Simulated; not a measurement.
# How long does CCSD(T) take for C4H4OS?

C4H4OS (SMILES O=CCC#CS) has 10 atoms, and is taken here as neutral and with spin multiplicity 1. A run at the CCSD(T)/def2-SVP level (108 basis functions) needed 18 s, on 2 threads of an Intel Xeon at 2.5 GHz (Skylake/Cascade Lake). Every run below took under a minute.

Neighbour distances include: C–S 1.70 Å, C–O 1.20 Å, C–C 1.22 to 1.53 Å, S–H 1.36 Å. Single points, run with an electronic-structure code. Each run used 2 threads of an Intel Xeon at 2.5 GHz (Skylake/Cascade Lake).
- MP2 (def2-TZVPP, 253 functions; 10 frozen orbitals): 16 s; energy −627.23905 hartree, correlation energy −1.02273 hartree
- CCSD(T) (def2-SVP, 108 functions; 10 frozen orbitals): 18 s; energy −626.71185 hartree, correlation energy −0.89895 hartree

No ratio is drawn from the two times, since the runs differ in settings.

Another geometry was used too. Neighbour distances include: C–S 1.69 Å, C–O 1.19 Å, C–C 1.20 to 1.51 Å, S–H 1.34 Å. Single point, run with an electronic-structure code. Settings: def2-SVP (108 functions); no search from other starts. r²SCAN-D4 took 2.8 s on 2 threads of an Intel Xeon at 2.5 GHz (Skylake/Cascade Lake). Result: energy −627.70344 hartree, HOMO–LUMO gap 4.01 eV.

The CCSD(T)/def2-SVP run was launched with `dft run input.yaml --threads 2 --pin off --max-ram 5220MiB --events-out events.jsonl --progress --plain --runs-dir runs`.

Each time is the wall time of a single run on a shared host, where other jobs can slow it. The times of the program are those of a development build of December 2026. Unless noted, its times include a search for a lower state from other starts. Results belong to these settings; their convergence is not shown here.
